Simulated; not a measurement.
# Timings for CH8BNSe: r²SCAN, CCSD(T) and more

CH8BNSe (SMILES C[BH-]([NH3+])[SeH]) has 12 atoms, and is taken here as neutral and with spin multiplicity 1. A run at the CCSD(T)/def2-SVP level (114 basis functions) took 10 s, on 2 threads of an Intel Xeon Platinum 8488C (Sapphire Rapids). Every run below took under a minute.

Neighbour distances include: B–Se 2.05 Å, B–N 1.64 Å, B–C 1.60 Å, Se–H 1.47 Å. Single points, computed with an electronic-structure code. Each one ran with 2 threads of an Intel Xeon Platinum 8488C (Sapphire Rapids).
- PBE0 (def2-TZVPD, 240 functions; also forces): 7.5 s; energy −2523.73478 hartree, HOMO–LUMO gap 5.33 eV, dipole 5.59 D
- MP2 (def2-TZVPP, 253 functions; 12 frozen orbitals): 6.0 s; energy −2522.40332 hartree, correlation energy −0.81140 hartree
- CCSD(T) (def2-SVP, 114 functions; 12 frozen orbitals): 10 s; energy −2521.89831 hartree, correlation energy −0.73915 hartree

No ratio to PBE0/def2-TZVPD is drawn for MP2/def2-TZVPP or CCSD(T)/def2-SVP, since the runs differ in settings.

Another geometry was used too. Neighbour distances include: B–Se 2.13 Å, B–N 1.62 Å, B–C 1.60 Å, Se–H 1.41 Å. Single point, computed with an electronic-structure code. Settings: def2-SVP (114 functions); no search from other starts. r²SCAN-D4 took 1.3 s on 2 threads of an Intel Xeon Platinum 8488C (Sapphire Rapids). Result: energy −2523.64963 hartree.

The CCSD(T)/def2-SVP run was launched with `dft run input.yaml --threads 2 --pin off --max-ram 4350MiB --events-out events.jsonl --progress --plain --runs-dir runs`.

Each time is the wall time of a single run on a shared host, where other jobs can slow it. The program was a development build of December 2026, and later builds may differ in speed. Unless noted, its times include a search for a lower state from other starts. The results hold for the settings shown, and need not be converged.
